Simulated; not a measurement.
# How long does r²SCAN take for CH2MgNSi?

CH2MgNSi (SMILES C1[N]2[Mg][Si]12) has 6 atoms, and is taken here as neutral and with spin multiplicity 2. A run at the r²SCAN-D4/def2-SVP level (74 basis functions) needed 2.5 s, on 2 threads of an Intel Xeon at 2.7 GHz. Every run below took under ten seconds.

Neighbour distances include: Mg–Si 2.60 Å, Si–N 1.74 Å, Si–C 1.90 Å, Mg–N 2.00 Å. Single points, run with an electronic-structure code. Settings: unrestricted. Hardware for each run: 2 threads of an Intel Xeon at 2.7 GHz.
- r²SCAN-D4 (def2-SVP, 74 functions; no search from other starts): 2.5 s; energy −583.21558 hartree
- HF (STO-3G, 30 functions): 0.55 s; energy −574.90705 hartree

No cost ratio is given, since the runs differ in settings. ⟨S²⟩ of the unrestricted determinant reaches 1.05, against 0.75 for a pure spin state.

The r²SCAN-D4/def2-SVP run was launched with `dft run input.yaml --threads 2 --pin off --max-ram 4350MiB --events-out events.jsonl --progress --plain --runs-dir runs`.

Each time is the wall time of a single run on a host shared with other jobs, which makes it rough. The times of the program are those of a development build of December 2026. Unless noted, its times include a search for a lower state from other starts. Results belong to these settings; their convergence is not shown here.
